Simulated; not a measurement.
# Cs2MgO2 at 2 levels of theory: results, times and hardware

The system is a crystal of composition Cs2MgO2. A relaxation of cell and atoms at the r²SCAN+rVV10 level (10 atoms, 6×6×6 k mesh) finished in 3.1 min, on 4 threads of an Arm Neoverse V1. Every run below took under five minutes.

Starting cell: 10 atoms, space group Ibam, edges of 7.181 Å, angles of 117.8°, 79.9° and 135.3°, 22.34 Å³ per atom. Relaxation of cell and atoms, run with an electronic-structure code. Settings: plane waves to 500 eV with PAW; a 6×6×6 k mesh; no spin polarisation. r²SCAN+rVV10 took 3.1 min on 4 threads of an Arm Neoverse V1. Result: relaxed volume 22.18 Å³/atom, gap 3.12 eV.

Starting cell: 10 atoms, space group Ibam, edges of 7.970 Å, angles of 128.8°, 70.5° and 134.9°, 27.36 Å³ per atom. Relaxation of cell and atoms, run with an electronic-structure code. Settings: plane waves to 420 eV with PAW; a 6×6×6 k mesh; no spin polarisation. PBEsol took 2.8 min on 4 threads of an Arm Neoverse V1. Result: relaxed volume 22.34 Å³/atom, gap 2.31 eV.

The r²SCAN+rVV10 run was launched with `dft run input.yaml --threads 4 --pin off --max-ram 4608MiB --backend cpu --events-out ev --progress --plain --runs-dir out`.

Each time is the wall time of a single run on a shared host, where other jobs can slow it. The program was a development build of December 2026, and later builds may differ in speed. Gaps are read on the k mesh, which can miss the band edges. Results belong to these settings; their convergence is not shown here.
